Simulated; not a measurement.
# MgTiF6: results and run times by method

The system is a crystal of composition MgTiF6. A run at the HSE06 level (8 atoms, 4×4×4 k mesh) needed 1.9 min, on 4 threads of an Arm Neoverse V1. Every run below took under five minutes.

Cell: 8 atoms, space group R-3, edges of 5.376 Å, angles of 58.2°, 13.16 Å³ per atom. Single points with forces, stress and bands on a path, computed with an electronic-structure code. Settings: no spin polarisation. Each one ran with 4 threads of an Arm Neoverse V1.

| Method | Basis | k mesh | Gap (eV) | Pressure (GPa) | Largest force (eV/Å) | Wall time | Notes |
| --- | --- | --- | --- | --- | --- | --- | --- |
| PBE | PAW, 420 eV | 6×6×6 | 4.88 | 4.0 | 0.137 | 5.1 s |  |
| r²SCAN | PAW, 500 eV | 6×6×6 | 5.36 | 0.0 | 0.005 | 8.8 s | also fields on a grid |
| HSE06 | PAW, 420 eV | 4×4×4 | 7.05 | 0.0 | 0.225 | 1.9 min |  |
| PBE0 | PAW, 420 eV | 4×4×4 | 7.84 | −0.1 | 0.231 | 84 s |  |

No ratio to PBE is drawn for r²SCAN, HSE06 or PBE0, since the runs differ in settings.

Starting cell: 8 atoms, edges of 5.450 Å, angles of 59.9°, 14.29 Å³ per atom. Relaxation of cell and atoms, computed with an electronic-structure code. Settings: plane waves to 500 eV with PAW; a 6×6×6 k mesh; no spin polarisation. r²SCAN+rVV10 took 3.6 min on 4 threads of an AMD EPYC 7R43 (Zen 3). Result: relaxed volume 12.32 Å³/atom, gap 5.47 eV.

The HSE06 run was launched with `dft run input.yaml --threads 4 --pin off --max-ram 5529MiB --backend cpu --events-out ev --progress --plain --runs-dir out`.

Times are wall-clock times, each measured once on a shared host, where other jobs can slow it. The times of the program are those of a development build of December 2026. Gaps are read on the k mesh, which can miss the band edges. The results hold for the settings shown, and need not be converged.
